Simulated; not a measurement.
# AlBNH3: results and run times by method

AlBNH3 (SMILES B[N-][AlH+]) has 6 atoms, and is taken here as neutral and with spin multiplicity 1. A run at the CCSD(T)/def2-TZVPP level (146 basis functions) finished in 41 s, on 1 thread of an AMD EPYC (Zen 3).

Neighbour distances: Al–N 1.72 Å, B–N 1.40 Å, Al–H 1.57 Å, B–H 1.18 Å. Single points, computed with an electronic-structure code. Each run used 1 thread of an AMD EPYC (Zen 3).
- r²SCAN-D4 (def2-SVP, 61 functions; no search from other starts): 4.5 s; energy −323.57237 hartree
- HF (STO-3G, 22 functions): 0.82 s; energy −318.80402 hartree

No ratio is drawn from the two times, since the runs differ in settings. A busy host probably lengthened the run of r²SCAN-D4/def2-SVP.

Another geometry was used too. Neighbour distances: Al–N 1.66 Å, B–N 1.39 Å, Al–H 1.56 Å, B–H 1.22 Å. Single point, run with an electronic-structure code. Settings: def2-TZVPP (146 functions). CCSD(T) (7 frozen orbitals) took 41 s on 1 thread of an AMD EPYC (Zen 3). Result: energy −323.22699 hartree, correlation energy −0.42460 hartree.

The CCSD(T)/def2-TZVPP run was launched with `dft run input.yaml --threads 1 --pin off --max-ram 2610MiB --events-out events.jsonl --progress --plain --runs-dir runs`.

Times are wall-clock times, each measured once on a shared host, where other jobs can slow it. The times of the program are those of a development build of December 2026. Unless noted, its times include a search for a lower state from other starts. Results belong to these settings; their convergence is not shown here.
